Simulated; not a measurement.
HfH4S3O: results and run times by method

HfH4S3O has 9 atoms, and is taken here as neutral and with spin multiplicity 1. A geometry optimisation at the PBE0-D4/def2-TZVP level (206 basis functions) took 4.3 min, on 4 threads of an Arm Neoverse V1.

Neighbour distances at the start include: Hf–S 2.47 to 2.51 Å, Hf–O 1.87 Å, Hf–H 2.49 Å, S–H 1.33 Å. Geometry optimisation, run with an electronic-structure code. Settings: def2-TZVP (206 functions); core potential. PBE0-D4 took 4.3 min on 4 threads of an Arm Neoverse V1. Result: energy −1320.01894 hartree, dipole 1.89 D.

Another geometry was used too. Neighbour distances include: Hf–S 2.48 to 2.51 Å, Hf–O 1.88 Å, Hf–H 2.50 Å, S–H 1.33 Å. Single point, run with an electronic-structure code. Settings: def2-SVP (120 functions); no search from other starts; core potential. r²SCAN-D4 took 3.6 s on 2 threads of an Arm Neoverse V2. Result: energy −1319.84222 hartree, HOMO–LUMO gap 2.28 eV.

The PBE0-D4/def2-TZVP run was launched with:
    dft run in.yaml --threads 4 --pin off --events-out ev --progress --plain --max-ram 10444MiB

Each time is the wall time of a single run on a shared host, where other jobs can slow it. The times of the program are those of a development build of December 2026. Unless noted, its times include a search for a lower state from other starts. The results hold for the settings shown, and need not be converged.
